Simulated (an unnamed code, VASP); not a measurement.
# The cost of calculations on Ti2O

The system is a crystal of composition Ti2O. A relaxation of cell and atoms at the r²SCAN level (6 atoms, 6×6×2 k mesh) needed 23 s in the unnamed code, on 1 thread of a virtual AMD Turin (Zen 5).

Starting cell: 6 atoms, space group P6_3/mmc, edges of 3.024, 3.024 and 10.501 Å, angles of 90°, 90° and 120°, 13.86 Å³ per atom. Relaxation of cell and atoms, computed with the unnamed code. Settings: plane waves to 500 eV with PAW; a 6×6×2 k mesh; no spin polarisation. r²SCAN took 23 s on 1 thread of a virtual AMD Turin (Zen 5). Result: relaxed volume 12.20 Å³/atom, no gap.

Starting cell: 6 atoms, space group P6_3/mmc, edges of 2.993, 2.993 and 10.433 Å, angles of 90°, 90° and 120°, 13.49 Å³ per atom. Relaxation of cell and atoms, computed with VASP 6.6.1. Settings: plane waves to 600 eV with PAW (O, Ti_sv); a 6×6×2 k mesh; no spin polarisation; PBEsol. Result: relaxed volume 11.97 Å³/atom, no gap.

A busy host probably lengthened the run of PBEsol.

The r²SCAN run was launched with `dft run input.yaml --threads 1 --pin off --max-ram 2560MiB --backend cpu --events-out ev --progress --plain --runs-dir out`.

Times are wall-clock times, each measured once on a shared host, where other jobs can slow it. The times of the unnamed code are those of a development build of December 2026. The results hold for the settings shown, and need not be converged.
